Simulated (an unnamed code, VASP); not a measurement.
# What HSE06 cost for In3Ga5P8

The system is an interface cell of composition In3Ga5P8. A run at the HSE06 level (16 atoms, 4×4×1 k mesh) needed 49 s in the unnamed code, on one NVIDIA H100 GPU and 4 threads of an AMD EPYC 7R13 (Zen 3).

Cell: 16 atoms, edges of 3.846, 3.846 and 23.096 Å, angles of 90°. Single point with forces, populations, fields on a grid and analysis of states, computed with the unnamed code. Settings: plane waves to 420 eV with PAW; a 4×4×1 k mesh; no spin polarisation. HSE06 took 49 s on one NVIDIA H100 GPU and 4 threads of an AMD EPYC 7R13 (Zen 3). Result: gap 1.93 eV, largest force 0.040 eV/Å.

The cell is the same as above. Single point with forces and stress, run with VASP 6.6.1. Settings: plane waves to 400 eV with PAW (Ga_d, In_d, P); a 6×6×1 k mesh; no spin polarisation; PBEsol. Result: gap 1.15 eV, largest force 0.008 eV/Å.

The HSE06 run was launched with `dft run in.yaml --threads 4 --pin off --max-ram 61750MiB --runs-dir r --events-out ev --progress --plain --backend cuda --devices 0, --max-vram 37GiB`.

Each time is the wall time of a single run on a shared host, where other jobs can slow it. Other jobs may have used the GPU too. The times of the unnamed code are those of a development build of December 2026. Gaps lie between the cell's highest filled and lowest empty level on the k mesh. The results hold for the settings shown, and need not be converged.
